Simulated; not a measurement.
# The cost of calculations on C4H5FSi

C4H5FSi has 11 atoms, and is taken here as neutral and with spin multiplicity 1. A run at the r²SCAN-D4/def2-SVP level (113 basis functions) needed 6.0 s, on 2 threads of an AMD EPYC (Zen 3). Every run below took under ten seconds.

Neighbour distances include: Si–C 1.90 Å, C–F 1.35 Å, C–C 1.33 to 1.45 Å, Si–H 1.49 Å. Single points, computed with an electronic-structure code. Each one ran with 2 threads of an AMD EPYC (Zen 3).
- r²SCAN-D4 (def2-SVP, 113 functions; no search from other starts): 6.0 s; energy −544.20346 hartree
- HF (STO-3G, 39 functions): 0.76 s; energy −536.02697 hartree

No cost ratio is given, since the runs differ in settings.

The r²SCAN-D4/def2-SVP run was launched with `dft run input.yaml --threads 2 --pin off --max-ram 4350MiB --events-out events.jsonl --progress --plain --runs-dir runs`.

Each time is the wall time of a single run on a shared host, where other jobs can slow it. The times of the program are those of a development build of December 2026. Unless noted, its times include a search for a lower state from other starts. The results hold for the settings shown, and need not be converged.
